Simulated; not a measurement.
Timings for W3O5: PBE, CCSD(T) and more

W3O5 has 8 atoms, and is taken here as neutral and with spin multiplicity 1. A run at the CCSD(T)/def2-SVP level (166 basis functions) finished in 4.0 min, on 4 threads of an Arm Neoverse V1, building on an earlier run.

Neighbour distances: W–W 2.32 to 2.92 Å, W–O 1.73 to 2.18 Å. Single points, computed with an electronic-structure code. Settings: no search from other starts; core potential; started from an earlier run. Hardware for each run: 4 threads of an Arm Neoverse V1.

Method     Basis                      Energy (hartree)  Correlation energy (hartree)  HOMO–LUMO gap (eV)  Dipole (D)  Wall time  Notes
LDA        def2-TZVP (275 functions)  −574.94275        –                             0.83                –           2.8 s
PBE-D4     def2-TZVP (275 functions)  −577.64161        –                             0.91                4.42        6.0 s      also forces
B97M-V     def2-TZVP (275 functions)  −577.70097        –                             1.19                –           21 s
r²SCAN-D4  def2-TZVP (275 functions)  −577.78242        –                             1.23                –           10 s
HF         def2-TZVP (275 functions)  −573.70873        –                             7.91                –           16 s
PBE0-D4    def2-TZVP (275 functions)  −577.38867        –                             2.77                –           11 s
MP2        def2-TZVP (275 functions)  −576.27120        −2.56246                      –                   –           13 s       5 frozen orbitals
CCSD(T)    def2-SVP (166 functions)   −575.22479        −2.07125                      –                   –           4.0 min    5 frozen orbitals

No ratio to PBE-D4/def2-TZVP is drawn for the higher levels, since the runs differ in settings.

The CCSD(T)/def2-SVP run was launched with:
    dft run in.yaml --threads 4 --pin off --events-out ev --progress --plain --max-ram 4787MiB

Each time is the wall time of a single run on a host shared with other jobs, which makes it rough. The times of the program are those of a development build of December 2026. Results belong to these settings; their convergence is not shown here.
